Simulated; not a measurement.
# Timings for C3H6BCl: PBE, B3LYP and more

C3H6BCl (SMILES BCC(=C)Cl) has 11 atoms, and is taken here as neutral and with spin multiplicity 1. A geometry optimisation at the B3LYP/cc-pVDZ level (104 basis functions) needed 74 s, on 2 threads of an Arm Neoverse V2. Every run below took under five minutes.

Neighbour distances at the start include: C–Cl 1.77 Å, C–C 1.35 to 1.49 Å, B–C 1.53 Å, C–H 1.00 to 1.13 Å. Geometry optimisations, run with an electronic-structure code.
- PBE-D4 (def2-SVP, 104 functions): 33 s on 4 threads of an Arm Neoverse V1; energy −602.29673 hartree, dipole 1.73 D
- B3LYP (cc-pVDZ, 104 functions): 74 s on 2 threads of an Arm Neoverse V2; energy −602.96175 hartree, dipole 1.72 D
- BHLYP-D4 (def2-SVP, 104 functions): 67 s on 2 threads of an Intel Xeon Platinum 8488C (Sapphire Rapids); energy −602.60253 hartree, dipole 1.64 D
- PBE0-D4 (6-31G*, 91 functions): 2.2 min on 1 thread of an Arm Neoverse V1; energy −602.58676 hartree, dipole 1.59 D

No ratio to PBE-D4/def2-SVP is drawn for B3LYP/cc-pVDZ, BHLYP-D4/def2-SVP or PBE0-D4/6-31G*, since the runs differ in hardware and settings.

The B3LYP/cc-pVDZ run was launched with `dft run input.yaml --threads 2 --pin off --max-ram 3072MiB --backend cpu --events-out ev --progress --plain --runs-dir out`.

Times are wall-clock times, each measured once on a host shared with other jobs, which makes it rough. The program was a development build of December 2026, and later builds may differ in speed. Unless noted, its times include a search for a lower state from other starts. Results belong to these settings; their convergence is not shown here.
